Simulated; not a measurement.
# Timings for C12H14CoN2O4S2: PBE, RPA@PBE and more

C12H14CoN2O4S2 has 35 atoms, and is taken here with a charge of −1 and with spin multiplicity 5, which need not be its ground state. A run at the RPA@PBE/def2-SVP level (389 basis functions) finished in 12 s, on one NVIDIA H100 GPU and 2 threads of an AMD EPYC 7R13 (Zen 3), building on an earlier run.

Neighbour distances include: Co–O 2.07 Å, Co–N 1.97 Å, C–S 1.62 Å, C–O 1.27 Å. Single points, run with an electronic-structure code. Settings: unrestricted; no search from other starts. Each run used one NVIDIA H100 GPU and 2 threads of an AMD EPYC 7R13 (Zen 3).

| Method | Basis | Energy (hartree) | Correlation energy (hartree) | Wall time | Notes |
| --- | --- | --- | --- | --- | --- |
| PBE-D4 | def2-TZVP (761 functions) | −3054.29710 | – | 21 s | density fitting; started from an earlier run |
| r²SCAN-D4 | def2-TZVP (761 functions) | −3055.34490 | – | 61 s | density fitting; started from an earlier run |
| HF | STO-3G (140 functions) | −3012.83604 | – | 2.7 s |  |
| B3LYP-D4 | def2-TZVP (761 functions) | −3055.98602 | – | 20 s | density fitting; started from an earlier run |
| HSE06-D4 | def2-TZVP (761 functions) | −3054.28306 | – | 29 s | density fitting; started from an earlier run |
| PBE0-D4 | def2-TZVP (761 functions) | −3054.34864 | – | 32 s | density fitting; started from an earlier run |
| MP2 | def2-SVP (389 functions) | −3049.65479 | −3.19042 | 7.5 s | 33 frozen orbitals; started from an earlier run |
| RPA@PBE | def2-SVP (389 functions) | −3051.23879 | −5.16247 | 12 s | 33 frozen orbitals; started from an earlier run |

No ratio to PBE-D4/def2-TZVP is drawn for the higher levels, because of different settings or a start from an earlier run.

The RPA@PBE/def2-SVP run was launched with `dft run in.yaml --threads 2 --pin off --events-out ev --progress --plain --max-ram 22528MiB --backend cuda --devices 0, --max-vram 18GiB`.

Each time is the wall time of a single run on a shared host, where other jobs can slow it. Other jobs may have used the GPU too. The program was a development build of December 2026, and later builds may differ in speed. Results belong to these settings; their convergence is not shown here.
